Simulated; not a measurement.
# Na32AsF31 at 2 levels of theory: results, times and hardware

The system is a supercell of composition Na32AsF31. A run at the HSE06 level (64 atoms, 1×1×1 shifted k mesh) took 20 s, on one NVIDIA GB200 GPU and 8 threads of an Arm Neoverse V2.

Cell: 64 atoms, edges of 9.260 Å, angles of 90°, 12.41 Å³ per atom. Single point with forces, populations and analysis of states, computed with an electronic-structure code. Settings: plane waves to 420 eV with PAW; a 1×1×1 shifted k mesh; spin-polarised; symmetry off. HSE06 took 20 s on one NVIDIA GB200 GPU and 8 threads of an Arm Neoverse V2. Result: gap 1.85 eV, largest force 0.042 eV/Å, net moment 2.00 μB.

Starting cell: 64 atoms, edges of 9.260 Å, angles of 90°, 12.41 Å³ per atom. Its atoms' positions may differ from those above. Relaxation of the atoms, computed with an electronic-structure code. Further output: populations. Settings: plane waves to 420 eV with PAW; a 1×1×1 shifted k mesh; spin-polarised; symmetry off. PBEsol took 7.1 s on one NVIDIA GB200 GPU and 8 threads of an Arm Neoverse V2. Result: gap 0.46 eV, net moment 2.00 μB.

The HSE06 run was launched with `dft run in.yaml --threads 8 --pin off --max-ram 118750MiB --runs-dir r --events-out ev --progress --plain --backend cuda --devices 0, --max-vram 170GiB`.

Times are wall-clock times, each measured once on a host shared with other jobs, which makes it rough. Other jobs may have used the GPU too. The times of the program are those of a development build of December 2026. With spin, its times can include a search for a lower state. Gaps lie between the cell's highest filled and lowest empty level on the k mesh. Results belong to these settings; their convergence is not shown here.
